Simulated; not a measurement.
What PBE and CCSD(T) cost for TiO2

TiO2 has 3 atoms, and is taken here as neutral and with spin multiplicity 1. A run at the CCSD(T)/def2-TZVPP level (126 basis functions) finished in 7.0 s, on 4 threads of an Arm Neoverse V1, building on an earlier run.

Neighbour distances: Ti–O 1.78 Å, O–O 1.46 Å. Single points, computed with an electronic-structure code. Settings: no search from other starts. Each one ran with 4 threads of an Arm Neoverse V1.

Method      Basis                       Energy (hartree)  Correlation energy (hartree)  HOMO–LUMO gap (eV)  Dipole (D)  Wall time  Notes
PBE-D4      def2-TZVP (107 functions)   −999.51044        –                             0.06                3.03        1.1 s      started from an earlier run; also forces
r²SCAN-D4   def2-TZVP (107 functions)   −999.76013        –                             0.58                –           2.0 s      started from an earlier run
HF          6-31G (45 functions)        −997.84803        –                             7.80                –           0.40 s
HSE06-D4    def2-TZVP (107 functions)   −999.47778        –                             1.68                –           1.1 s      started from an earlier run
LC-ωPBE     def2-TZVP (107 functions)   −999.56797        –                             7.12                –           2.4 s      started from an earlier run
r²SCANh-D4  def2-TZVP (107 functions)   −999.72924        –                             1.49                –           2.3 s      started from an earlier run
MP2         def2-TZVP (107 functions)   −998.86740        −0.82101                      –                   –           1.5 s      7 frozen orbitals; started from an earlier run
RPA@PBE     def2-TZVP (107 functions)   −999.24943        −1.29681                      –                   –           2.5 s      7 frozen orbitals; started from an earlier run
CCSD(T)     def2-TZVPP (126 functions)  −998.98870        −0.93875                      –                   –           7.0 s      7 frozen orbitals; started from an earlier run

No ratio to PBE-D4/def2-TZVP is drawn for the higher levels, since the runs differ in settings. The T1 diagnostic reaches 0.073, so coupled cluster is less dependable here than usual.

The CCSD(T)/def2-TZVPP run was launched with:
    dft run in.yaml --threads 4 --pin off --events-out ev --progress --plain --max-ram 3916MiB

Each time is the wall time of a single run on a host shared with other jobs, which makes it rough. The times of the program are those of a development build of December 2026. The results hold for the settings shown, and need not be converged.
